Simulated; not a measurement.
# What HF and r²SCAN cost for GaGeNH3F

GaGeNH3F (SMILES [F][GaH][NH+]=[GeH-]) has 7 atoms, and is taken here as neutral and with spin multiplicity 1. A run at the r²SCAN-D4/def2-SVP level (107 basis functions) took 0.92 s, on 2 threads of an Intel Xeon 6975P-C (Granite Rapids). Every run below took under ten seconds.

Neighbour distances include: Ga–F 1.75 Å, Ge–N 1.81 Å, Ga–N 1.85 Å, Ge–H 1.65 Å. Single points, run with an electronic-structure code. Each run used 2 threads of an Intel Xeon 6975P-C (Granite Rapids).
- r²SCAN-D4 (def2-SVP, 107 functions; no search from other starts): 0.92 s; energy −4157.59157 hartree, HOMO–LUMO gap 3.16 eV
- HF (STO-3G, 49 functions): 0.26 s; energy −4106.16114 hartree

No ratio is drawn from the two times, since the runs differ in settings.

The r²SCAN-D4/def2-SVP run was launched with `dft run input.yaml --threads 2 --pin off --max-ram 4350MiB --events-out events.jsonl --progress --plain --runs-dir runs`.

Times are wall-clock times, each measured once on a shared host, where other jobs can slow it. The program was a development build of December 2026, and later builds may differ in speed. Unless noted, its times include a search for a lower state from other starts. Results belong to these settings; their convergence is not shown here.
